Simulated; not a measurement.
C10H10Ru at 6 levels of theory: results, times and hardware

C10H10Ru has 21 atoms, and is taken here with a charge of +1 and with spin multiplicity 2. A run at the MP2/def2-SVP level (221 basis functions) needed 12 s, on 4 threads of an Intel Xeon at 2.6 GHz, building on an earlier run. Every run below took under five minutes.

Neighbour distances: Ru–C 2.19 to 2.27 Å, C–C 1.43 to 1.44 Å, C–H 1.09 Å. Single points, computed with an electronic-structure code. Settings: unrestricted; core potential. Hardware for each run: 4 threads of an Intel Xeon at 2.6 GHz.

Method     Basis                      Energy (hartree)  Correlation energy (hartree)  Wall time  Notes
PBE-D4     def2-TZVP (410 functions)  −481.47834        –                             35 s       no search from other starts; started from an earlier run; also forces
r²SCAN-D4  def2-TZVP (410 functions)  −481.75845        –                             63 s       no search from other starts; started from an earlier run
BHLYP-D4   def2-TZVP (410 functions)  −481.56905        –                             2.5 min    no search from other starts; started from an earlier run
PBE0-D4    def2-TZVP (410 functions)  −481.47717        –                             2.1 min    no search from other starts; started from an earlier run
B2GP-PLYP  def2-SVP (221 functions)   −480.75996        –                             54 s       10 frozen orbitals
MP2        def2-SVP (221 functions)   −479.86229        −1.76006                      12 s       10 frozen orbitals; no search from other starts; started from an earlier run

No ratio to PBE-D4/def2-TZVP is drawn for the higher levels, since the runs differ in settings.

The MP2/def2-SVP run was launched with:
    dft run in.yaml --threads 4 --pin off --events-out ev --progress --plain --max-ram 6963MiB

Times are wall-clock times, each measured once on a host shared with other jobs, which makes it rough. The times of the program are those of a development build of December 2026. Unless noted, its times include a search for a lower state from other starts. The results hold for the settings shown, and need not be converged.
